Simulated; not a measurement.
C2H9GeN: results and run times by method

C2H9GeN has 13 atoms, and is taken here with a charge of +1 and with spin multiplicity 2. A run at the PBE0-D4/def2-TZVP level (195 basis functions) finished in 8.0 s, on 4 threads of an Intel Xeon at 2.5 GHz, building on an earlier run. Every run below took under ten seconds.

Neighbour distances: Ge–N 1.86 Å, C–N 1.45 Å, Ge–H 1.55 to 1.57 Å, C–H 1.11 to 1.12 Å. Single points, computed with an electronic-structure code. Settings: def2-TZVP (195 functions); unrestricted; no search from other starts; started from an earlier run. Each one ran with 4 threads of an Intel Xeon at 2.5 GHz.

Method     Energy (hartree)  Wall time
PBE-D4     −2212.61899       5.5 s
r²SCAN-D4  −2213.02531       8.0 s
PBE0-D4    −2212.69145       8.0 s

No ratio to PBE-D4 is drawn for r²SCAN-D4 or PBE0-D4, because of a start from an earlier run.

The PBE0-D4 run was launched with:
    dft run in.yaml --threads 4 --pin off --events-out ev --progress --plain --max-ram 3916MiB

Each time is the wall time of a single run on a host shared with other jobs, which makes it rough. The program was a development build of December 2026, and later builds may differ in speed. The results hold for the settings shown, and need not be converged.
